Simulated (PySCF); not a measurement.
# C2H8AuO2: results and run times by method

C2H8AuO2 has 13 atoms, and is taken here with a charge of +1 and with spin multiplicity 1. A run at the B3LYP level (128 basis functions) needed 6.6 s in PySCF, on 2 threads of an Arm Neoverse V2, building on an earlier run. Every run below took under a minute.

Neighbour distances: Au–O 2.06 Å, C–O 1.44 Å, O–H 0.97 Å, C–H 1.10 Å. Single points with forces, run with PySCF 2.14.0. Settings: Au def2-SVP with ECP60, O def2-SVP, H def2-SVP, C def2-SVP (128 functions); density fitting; started from an earlier run. Each one ran with 2 threads of an Arm Neoverse V2.

| Method | Energy (hartree) | HOMO–LUMO gap (eV) | Wall time |
| --- | --- | --- | --- |
| BP86 | −366.92216 | 4.33 | 7.0 s |
| revPBE | −366.78918 | 4.32 | 7.0 s |
| TPSS | −366.78797 | 4.47 | 12 s |
| B3LYP | −366.83604 | 6.19 | 6.6 s |

No ratio to BP86 is drawn for TPSS or B3LYP, because of a start from an earlier run.

The B3LYP run was launched with `OMP_NUM_THREADS=2 python run.py`.

Each time is the wall time of a single run on a shared host, where other jobs can slow it. The results hold for the settings shown, and need not be converged.
